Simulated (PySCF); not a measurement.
# Timings for Si2P2H5Br: HCTH407 and PBE0

Si2P2H5Br (SMILES Br[SiH]1P[SiH2]P1) has 10 atoms, and is taken here as neutral and with spin multiplicity 1. A TDDFT calculation at the PBE0/def2-SVPD level (177 basis functions) finished in 17 s in PySCF, on 1 thread of an Arm Neoverse V2. Every run below took under a minute.

Neighbour distances: Si–Br 2.21 Å, Si–P 2.26 to 2.27 Å, P–H 1.38 Å, Si–H 1.46 Å. TDDFT calculations with polarisability, run with PySCF 2.14.0 (with in-house routines). Settings: density fitting. Each one ran with 1 thread of an Arm Neoverse V2.

| Method | Basis | Lowest singlet excitation (eV) | HOMO–LUMO gap (eV) | Wall time | Notes |
| --- | --- | --- | --- | --- | --- |
| HCTH407 | 6-31G* (114 functions) | 4.35 | 4.18 | 19 s | 1 singlet and 2 triplets; also fields on a grid |
| PBE0 | def2-SVPD (177 functions) | 4.54 | 5.80 | 17 s | 6 singlets and 2 triplets |

No cost ratio is given, since the runs differ in settings.

Each time is the wall time of a single run on a shared host, where other jobs can slow it. The results hold for the settings shown, and need not be converged.
